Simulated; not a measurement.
What r²SCAN and CCSD(T) cost for BSiH7O

BSiH7O (SMILES [OH2+][BH2-][SiH3]) has 10 atoms, and is taken here as neutral and with spin multiplicity 1. A run at the CCSD(T)/def2-TZVP level (141 basis functions) needed 12 s, on 2 threads of an Arm Neoverse V2. Every run below took under a minute.

Neighbour distances include: B–Si 1.97 Å, B–O 1.72 Å, Si–H 1.47 to 1.49 Å, O–H 0.96 Å. Single points, run with an electronic-structure code. Each run used 2 threads of an Arm Neoverse V2.

Method     Basis                    Energy (hartree)  HOMO–LUMO gap (eV)  Wall time  Notes
r²SCAN-D4  def2-SVP (81 functions)  −393.48147        5.92                1.1 s      no search from other starts
HF         STO-3G (26 functions)    −387.86595        –                   0.08 s

No ratio is drawn from the two times, since the runs differ in settings.

Another geometry was used too. Neighbour distances include: B–Si 2.02 Å, B–O 1.67 Å, Si–H 1.50 to 1.51 Å, O–H 0.97 Å. Single point, computed with an electronic-structure code. Settings: def2-TZVP (141 functions). CCSD(T) (7 frozen orbitals) took 12 s on 2 threads of an Arm Neoverse V2. Result: energy −393.12649 hartree, correlation energy −0.55708 hartree.

The CCSD(T)/def2-TZVP run was launched with:
    dft run input.yaml --threads 2 --pin off --max-ram 5220MiB --events-out events.jsonl --progress --plain --runs-dir runs

Times are wall-clock times, each measured once on a shared host, where other jobs can slow it. The times of the program are those of a development build of December 2026. Unless noted, its times include a search for a lower state from other starts. Results belong to these settings; their convergence is not shown here.
